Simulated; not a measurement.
# YbReS3 at 2 levels of theory: results, times and hardware

The system is a crystal of composition YbReS3. A run at the r²SCAN level (10 atoms, 6×6×6 k mesh) took 1.8 min, on 1 thread of an Arm Neoverse V2. Every run below took under ten minutes.

Cell: 10 atoms, space group R-3, edges of 6.849 Å, angles of 56.5°, 20.87 Å³ per atom. Single points with forces and stress, run with an electronic-structure code. Settings: a 6×6×6 k mesh; no spin polarisation. Each run used 1 thread of an Arm Neoverse V2.
- PBE (plane waves to 420 eV with PAW; also bands on a path, DOS, Bader charges, populations and fields on a grid): 5.1 min; no gap, pressure 0.0 GPa, largest force 0.007 eV/Å
- r²SCAN (plane waves to 500 eV with PAW): 1.8 min; no gap, pressure −1.5 GPa, largest force 0.060 eV/Å

No ratio is drawn from the two times, since the runs differ in settings.

The r²SCAN run was launched with `dft run input.yaml --threads 1 --pin off --max-ram 2560MiB --backend cpu --events-out ev --progress --plain --runs-dir out`.

Times are wall-clock times, each measured once on a shared host, where other jobs can slow it. The times of the program are those of a development build of December 2026. The results hold for the settings shown, and need not be converged.
